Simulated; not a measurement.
# What PBE and CCSD(T) cost for CClNSi

CClNSi has 4 atoms, and is taken here as neutral and with spin multiplicity 1. A run at the CCSD(T)/def2-SVP level (64 basis functions) took 1.5 s, on 1 thread of an Arm Neoverse V2. Every run below took under ten seconds.

Neighbour distances: Si–Cl 2.08 Å, Si–C 1.90 Å, C–N 1.16 Å. Single points, run with an electronic-structure code. Settings: def2-SVP (64 functions). Each run used 1 thread of an Arm Neoverse V2.

| Method | Energy (hartree) | Correlation energy (hartree) | Wall time | Notes |
| --- | --- | --- | --- | --- |
| PBE | −841.78954 | – | 1.1 s |  |
| r²SCAN | −842.11949 | – | 2.5 s |  |
| HF | −840.43961 | – | 0.40 s |  |
| B3LYP | −842.26351 | – | 1.4 s |  |
| CAM-B3LYP | −842.20131 | – | 1.6 s |  |
| PBE0-D4 | −841.85067 | – | 1.4 s |  |
| B2PLYP | −841.87556 | – | 2.3 s | 12 frozen orbitals |
| MP2 | −840.92127 | −0.48165 | 0.60 s | 12 frozen orbitals |
| RPA@PBE | −841.16677 | −0.76206 | 1.8 s | 12 frozen orbitals |
| CCSD(T) | −840.96797 | −0.52836 | 1.5 s | 12 frozen orbitals |

On like hardware and at like settings, PBE0-D4 took about 1.3 times as long as PBE, B2PLYP about 2.1 times and RPA@PBE about 1.6 times. No ratio to PBE is drawn for MP2 or CCSD(T), because of different settings or a very short run. MP2 gives 91 % of the correlation energy of CCSD(T).

The CCSD(T) run was launched with `dft run run.yaml --threads 1 --pin off --max-ram 3480MiB --events-out events.jsonl --progress --plain --runs-dir runs`.

Times are wall-clock times, each measured once on a shared host, where other jobs can slow it. The times of the program are those of a development build of December 2026. Unless noted, its times include a search for a lower state from other starts. The results hold for the settings shown, and need not be converged.
